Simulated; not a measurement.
# SiHSeO at 6 levels of theory: results, times and hardware

SiHSeO has 4 atoms, and is taken here with a charge of −1 and with spin multiplicity 1. A run at the CCSD(T)/def2-TZVPPD level (162 basis functions) took 37 s, on 2 threads of an Arm Neoverse V1. Every run below took under a minute.

Neighbour distances: Si–Se 2.14 Å, Si–O 1.54 Å, Si–H 1.51 Å. Single points, run with an electronic-structure code. Settings: def2-TZVPPD (162 functions). Hardware for each run: 2 threads of an Arm Neoverse V1.

| Method | Energy (hartree) | Correlation energy (hartree) | HOMO–LUMO gap (eV) | Wall time | Notes |
| --- | --- | --- | --- | --- | --- |
| PBE-D4 | −2766.47117 | – | – | 1.6 s |  |
| r²SCAN-D4 | −2766.97980 | – | – | 4.0 s |  |
| B3LYP-D4 | −2767.11418 | – | – | 3.0 s |  |
| PBE0-D4 | −2766.56549 | – | 5.16 | 2.6 s |  |
| ωB97M-V | −2766.87780 | – | – | 9.0 s |  |
| CCSD(T) | −2765.04390 | −0.66774 | – | 37 s | 15 frozen orbitals |

On like hardware and at like settings, r²SCAN-D4 took about 2.4 times as long as PBE-D4, ωB97M-V about 5.5 times and CCSD(T) about 22 times.

The CCSD(T) run was launched with `dft run in.yaml --threads 2 --pin off --events-out ev --progress --plain --max-ram 4352MiB`.

Times are wall-clock times, each measured once on a host shared with other jobs, which makes it rough. The times of the program are those of a development build of December 2026. Unless noted, its times include a search for a lower state from other starts. Results belong to these settings; their convergence is not shown here.
